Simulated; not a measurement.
Ti16N15 at 3 levels of theory: results, times and hardware

The system is a supercell of composition Ti16N15. A run at the r²SCAN level (31 atoms, 3×3×3 k mesh) needed 4.2 s, on one NVIDIA H100 GPU and 2 threads of an AMD EPYC 7R13 (Zen 3).

Cell: 31 atoms, edges of 7.356 Å, angles of 109.5°, 9.88 Å³ per atom. Single points with forces, run with an electronic-structure code. Settings: a 3×3×3 k mesh; no spin polarisation. Hardware for each run: one NVIDIA H100 GPU and 2 threads of an AMD EPYC 7R13 (Zen 3).

Method  Basis        Gap (eV)  Largest force (eV/Å)  Wall time
LDA     PAW, 420 eV  none      0.348                 3.2 s
PBEsol  PAW, 420 eV  none      0.180                 3.0 s
r²SCAN  PAW, 500 eV  none      0.024                 4.2 s

No ratio to LDA is drawn for r²SCAN, since the runs differ in settings.

Times are wall-clock times, each measured once on a shared host, where other jobs can slow it. Other jobs may have used the GPU too. The times of the program are those of a development build of December 2026. Results belong to these settings; their convergence is not shown here.
